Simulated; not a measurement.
# The cost of calculations on C2H11AlO2Si

C2H11AlO2Si has 17 atoms, and is taken here as neutral and with spin multiplicity 1. A run at the r²SCAN-D4/def2-SVP level (147 basis functions) finished in 4.2 s, on 2 threads of an Arm Neoverse V2. Every run below took under ten seconds.

Neighbour distances include: Si–O 1.64 Å, Al–O 1.64 to 1.90 Å, Al–C 1.99 Å, C–O 1.51 Å. No bond of normal length joins CH4 and CH7AlO2Si, which come within 2.60 Å. Single points, computed with an electronic-structure code. Hardware for each run: 2 threads of an Arm Neoverse V2.
- r²SCAN-D4 (def2-SVP, 147 functions; no search from other starts): 4.2 s; energy −764.72234 hartree, HOMO–LUMO gap 5.51 eV
- HF (STO-3G, 49 functions): 0.28 s; energy −753.53453 hartree

No ratio is drawn from the two times, since the runs differ in settings.

The r²SCAN-D4/def2-SVP run was launched with `dft run input.yaml --threads 2 --pin off --max-ram 6090MiB --events-out events.jsonl --progress --plain --runs-dir runs`.

Each time is the wall time of a single run on a host shared with other jobs, which makes it rough. The times of the program are those of a development build of December 2026. Unless noted, its times include a search for a lower state from other starts. Results belong to these settings; their convergence is not shown here.
